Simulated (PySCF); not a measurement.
# Ge2Si2NH11 at 2 levels of theory: results, times and hardware

Ge2Si2NH11 (SMILES [SiH3]N[SiH2][GeH2][GeH3]) has 16 atoms, and is taken here as neutral and with spin multiplicity 1. An NMR calculation at the B3LYP/pcSseg-1 level (202 basis functions) finished in 28 s in PySCF, on 1 thread of an Intel Xeon 6975P-C (Granite Rapids). Every run below took under a minute.

Neighbour distances include: Ge–Ge 2.42 Å, Ge–Si 2.38 Å, Si–N 1.74 to 1.75 Å, Ge–H 1.54 Å. NMR calculations, run with PySCF 2.14.0 (with in-house routines). Settings: pcSseg-1 (202 functions); density fitting. Hardware for each run: 1 thread of an Intel Xeon 6975P-C (Granite Rapids).

| Method | Mean H shielding (ppm) | HOMO–LUMO gap (eV) | Wall time | Notes |
| --- | --- | --- | --- | --- |
| B3LYP | 27.62 | 6.81 | 28 s |  |
| PBE0 | 27.42 | 7.19 | 30 s | continuum solvent, chloroform |

No cost ratio is given, since the runs differ in settings.

Each time is the wall time of a single run on a shared host, where other jobs can slow it. The results hold for the settings shown, and need not be converged.
